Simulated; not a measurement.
# What BLYP and CCSD(T) cost for C3H9InSSi

C3H9InSSi has 15 atoms, and is taken here as neutral and with spin multiplicity 1. A run at the CCSD(T)/def2-TZVPP level (353 basis functions) took 9.5 s, on one NVIDIA H100 GPU and 2 threads of an AMD EPYC 7R13 (Zen 3). Every run below took under ten seconds.

Neighbour distances include: In–S 2.92 Å, In–C 2.19 Å, Si–S 2.20 Å, Si–C 1.83 Å. Single points, computed with an electronic-structure code. Settings: core potential. Each run used one NVIDIA H100 GPU and 2 threads of an AMD EPYC 7R13 (Zen 3).

| Method | Basis | Energy (hartree) | Correlation energy (hartree) | HOMO–LUMO gap (eV) | Dipole (D) | Wall time | Notes |
| --- | --- | --- | --- | --- | --- | --- | --- |
| BLYP-D4 | def2-TZVPP (353 functions) | −997.51472 | – | 4.11 | – | 1.6 s |  |
| revPBE-D4 | def2-TZVPP (353 functions) | −997.52726 | – | 4.15 | – | 1.7 s |  |
| B97M-V | def2-TZVPP (353 functions) | −997.44649 | – | 4.54 | – | 2.3 s |  |
| r²SCAN-D4 | def2-TZVPP (353 functions) | −997.55522 | – | 4.54 | 2.32 | 2.3 s | also forces |
| HSE06-D4 | def2-TZVPP (353 functions) | −997.18599 | – | 5.26 | – | 2.5 s |  |
| LC-ωPBE | def2-TZVPP (353 functions) | −997.35073 | – | 10.50 | – | 2.5 s |  |
| PBE0-D4 | def2-TZVPP (353 functions) | −997.20979 | – | 6.01 | – | 1.6 s |  |
| B2PLYP | def2-TZVPP (353 functions) | −997.02705 | – | – | – | 2.6 s | 17 frozen orbitals |
| MP2 | def2-QZVPP (663 functions) | −995.94170 | −1.34649 | – | – | 4.6 s | 17 frozen orbitals |
| RPA@PBE | def2-TZVPP (353 functions) | −996.29910 | −1.81556 | – | – | 3.6 s | 17 frozen orbitals |
| CCSD(T) | def2-TZVPP (353 functions) | −995.77717 | −1.20869 | – | – | 9.5 s | 17 frozen orbitals |

No ratio to BLYP-D4/def2-TZVPP is drawn for the higher levels, because of different settings or a GPU on a shared host.

The CCSD(T)/def2-TZVPP run was launched with `dft run in.yaml --threads 2 --pin off --events-out ev --progress --plain --max-ram 20480MiB --backend cuda --devices 0, --max-vram 18GiB`.

Each time is the wall time of a single run on a shared host, where other jobs can slow it. Other jobs may have used the GPU too. The times of the program are those of a development build of December 2026. Unless noted, its times include a search for a lower state from other starts. The results hold for the settings shown, and need not be converged.
